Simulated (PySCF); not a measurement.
# What B97-D and PBE0 cost for C6H9FO

C6H9FO (SMILES CC1CC(F)C2OC12) has 17 atoms, and is taken here as neutral and with spin multiplicity 1. A TDDFT calculation at the PBE0/def2-SVPD level (238 basis functions) needed 34 s in PySCF, on 1 thread of an AMD EPYC 7R13 (Zen 3). Every run below took under a minute.

Neighbour distances: C–F 1.38 Å, C–O 1.40 Å, C–C 1.46 to 1.54 Å, C–H 1.08 to 1.10 Å. TDDFT calculations with polarisability, computed with PySCF 2.14.0 (with in-house routines). Settings: density fitting.

| Method | Basis | Lowest singlet excitation (eV) | HOMO–LUMO gap (eV) | Wall time | Hardware | Notes |
| --- | --- | --- | --- | --- | --- | --- |
| B97-D | STO-3G (49 functions) | 7.61 | 7.38 | 7.1 s | 1 thread, Arm Neoverse V2 | 1 singlet |
| PBE0 | def2-SVPD (238 functions) | 7.46 | 8.53 | 34 s | 1 thread, AMD EPYC 7R13 (Zen 3) | 6 singlets and 2 triplets |

No ratio is drawn from the two times, since the runs differ in hardware and settings.

Times are wall-clock times, each measured once on a shared host, where other jobs can slow it. The results hold for the settings shown, and need not be converged.
